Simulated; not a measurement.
# How long does r²SCAN take for C5H8Se?

C5H8Se (SMILES CCC#CC[SeH]) has 14 atoms, and is taken here as neutral and with spin multiplicity 1. A run at the r²SCAN-D4/def2-SVP level (142 basis functions) finished in 1.8 s, on 4 threads of an Arm Neoverse V2.

Neighbour distances: C–Se 2.00 Å, C–C 1.20 to 1.53 Å, Se–H 1.45 Å, C–H 1.09 Å. Single points, run with an electronic-structure code. Each run used 4 threads of an Arm Neoverse V2.
- r²SCAN-D4 (def2-SVP, 142 functions; no search from other starts): 1.8 s; energy −2596.26658 hartree
- HF (STO-3G, 51 functions): 0.22 s; energy −2565.16425 hartree

No ratio is drawn from the two times, since the runs differ in settings.

The r²SCAN-D4/def2-SVP run was launched with `dft run input.yaml --threads 4 --pin off --max-ram 7830MiB --events-out events.jsonl --progress --plain --runs-dir runs`.

Times are wall-clock times, each measured once on a host shared with other jobs, which makes it rough. The program was a development build of December 2026, and later builds may differ in speed. Unless noted, its times include a search for a lower state from other starts. Results belong to these settings; their convergence is not shown here.
